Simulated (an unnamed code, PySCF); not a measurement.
# Timings for C6H7S: r²SCAN, CCSD(T) and more

C6H7S (SMILES Cc1ccc[s+]c1) has 14 atoms, and is taken here with a charge of +1 and with spin multiplicity 1. A run at the CCSD(T)/def2-SVP level (137 basis functions) finished in 19 s in the unnamed code, on 4 threads of an Arm Neoverse V1.

Neighbour distances: C–S 1.70 Å, C–C 1.39 to 1.50 Å, C–H 1.10 to 1.11 Å. Single points, run with the unnamed code. Hardware for each run: 4 threads of an Arm Neoverse V1.
- MP2 (def2-TZVPP, 326 functions; 11 frozen orbitals): 8.1 s; energy −629.78140 hartree, correlation energy −1.12266 hartree
- CCSD(T) (def2-SVP, 137 functions; 11 frozen orbitals): 19 s; energy −629.27796 hartree, correlation energy −1.01457 hartree

No ratio is drawn from the two times, since the runs differ in settings.

Another geometry was used too. Neighbour distances: C–S 1.69 Å, C–C 1.38 to 1.49 Å, C–H 1.08 to 1.09 Å. NMR calculation, run with PySCF 2.14.0 (with in-house routines). Settings: cc-pVDZ (137 functions); density fitting; continuum solvent, chloroform; BHandHLYP. Result: mean C shielding 65.1 ppm, mean H shielding 25.19 ppm, HOMO–LUMO gap 7.15 eV.

Neighbour distances: C–S 1.69 Å, C–C 1.38 to 1.49 Å, C–H 1.08 to 1.09 Å. Single point, computed with the unnamed code. Settings: def2-SVP (137 functions); no search from other starts. r²SCAN-D4 took 1.8 s on 4 threads of an Arm Neoverse V1. Result: energy −630.31669 hartree.

The CCSD(T)/def2-SVP run was launched with `dft run input.yaml --threads 4 --pin off --max-ram 7830MiB --events-out events.jsonl --progress --plain --runs-dir runs`.

Times are wall-clock times, each measured once on a host shared with other jobs, which makes it rough. The unnamed code was a development build of December 2026, and later builds may differ in speed. Unless noted, its times include a search for a lower state from other starts. Results belong to these settings; their convergence is not shown here.
